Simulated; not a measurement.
# What PBEsol and r²SCAN cost for SeO2

The system is a crystal of composition SeO2. A relaxation of cell and atoms at the r²SCAN+rVV10 level (12 atoms, 4×6×4 k mesh) finished in 2.0 min, on one NVIDIA H100 GPU and 2 threads of an AMD EPYC 7R13 (Zen 3). Every run below took under five minutes.

Starting cell: 12 atoms, space group Pmc2_1, edges of 5.101, 4.474 and 7.685 Å, angles of 90°, 14.61 Å³ per atom. Relaxation of cell and atoms, computed with an electronic-structure code. Settings: plane waves to 500 eV with PAW; a 4×6×4 k mesh; no spin polarisation. r²SCAN+rVV10 took 2.0 min on one NVIDIA H100 GPU and 2 threads of an AMD EPYC 7R13 (Zen 3). Result: relaxed volume 13.91 Å³/atom, gap 4.16 eV.

Starting cell: 12 atoms, space group Pmc2_1, edges of 5.097, 4.485 and 7.641 Å, angles of 90°, 14.56 Å³ per atom. Relaxation of cell and atoms, run with an electronic-structure code. Settings: plane waves to 420 eV with PAW; a 4×6×4 k mesh; no spin polarisation. PBEsol took 42 s on one NVIDIA H100 GPU and 2 threads of an AMD EPYC 7R13 (Zen 3). Result: relaxed volume 14.61 Å³/atom, gap 3.55 eV.

Times are wall-clock times, each measured once on a shared host, where other jobs can slow it. Other jobs may have used the GPU too. The program was a development build of December 2026, and later builds may differ in speed. Gaps are read on the k mesh, which can miss the band edges. Results belong to these settings; their convergence is not shown here.
